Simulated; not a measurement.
# How long does PBE0 take for C2H2BMg?

C2H2BMg (SMILES B#[C][Mg][CH2]) has 6 atoms, and is taken here as neutral and with spin multiplicity 2. A geometry optimisation at the PBE0-D4/def2-SVP level (70 basis functions) took 3.1 min, on 1 thread of an Arm Neoverse V1. Every run below took under five minutes.

Neighbour distances at the start: Mg–C 2.05 Å, B–C 1.31 Å, C–H 1.10 Å. Geometry optimisation, computed with an electronic-structure code. Settings: def2-SVP (70 functions); unrestricted. PBE0-D4 took 3.1 min on 1 thread of an Arm Neoverse V1. Result: energy −301.68883 hartree, dipole 0.98 D.

⟨S²⟩ of the unrestricted determinant reaches 1.76, against 0.75 for a pure spin state.

Neighbour distances at the start: Mg–C 2.04 to 2.06 Å, B–C 1.40 Å, C–H 1.11 Å. Geometry optimisation, run with an electronic-structure code. Settings: def2-SVP (70 functions); unrestricted. HF took 16 s on 1 thread of an AMD EPYC 9R45 (Zen 5). Result: energy −300.83393 hartree, dipole 0.50 D.

⟨S²⟩ of the unrestricted determinant reaches 1.83, against 0.75 for a pure spin state.

The PBE0-D4 run was launched with `dft run input.yaml --threads 1 --pin off --max-ram 2048MiB --backend cpu --events-out ev --progress --plain --runs-dir out`.

Times are wall-clock times, each measured once on a shared host, where other jobs can slow it. The times of the program are those of a development build of December 2026. Unless noted, its times include a search for a lower state from other starts. Results belong to these settings; their convergence is not shown here.
